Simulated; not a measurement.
# Timings for ZnSi2ClF2: PBE0, CCSD(T) and more

ZnSi2ClF2 (SMILES F[Si]1(F)[Zn][Si+]1Cl) has 6 atoms, and is taken here with a charge of +1 and with spin multiplicity 1. A run at the CCSD(T)/def2-SVP level (113 basis functions) finished in 16 s, on 2 threads of an Intel Xeon Platinum 8259CL (Cascade Lake). Every run below took under a minute.

Neighbour distances: Zn–Si 2.46 to 2.77 Å, Si–Cl 2.06 Å, Si–Si 2.41 Å, Si–F 1.59 to 1.60 Å. Single points, run with an electronic-structure code. Each one ran with 2 threads of an Intel Xeon Platinum 8259CL (Cascade Lake).

| Method | Basis | Energy (hartree) | Correlation energy (hartree) | HOMO–LUMO gap (eV) | Wall time | Notes |
| --- | --- | --- | --- | --- | --- | --- |
| PBE0 | def2-SVPD (155 functions) | −3016.57738 | – | 4.35 | 6.6 s | also forces |
| MP2 | def2-TZVPP (252 functions) | −3015.75064 | −1.71263 | – | 13 s | 22 frozen orbitals |
| CCSD(T) | def2-SVP (113 functions) | −3014.21840 | −1.06248 | – | 16 s | 22 frozen orbitals |

No ratio to PBE0/def2-SVPD is drawn for MP2/def2-TZVPP or CCSD(T)/def2-SVP, since the runs differ in settings.

The CCSD(T)/def2-SVP run was launched with `dft run input.yaml --threads 2 --pin off --max-ram 4350MiB --events-out events.jsonl --progress --plain --runs-dir runs`.

Each time is the wall time of a single run on a shared host, where other jobs can slow it. The program was a development build of December 2026, and later builds may differ in speed. Unless noted, its times include a search for a lower state from other starts. The results hold for the settings shown, and need not be converged.
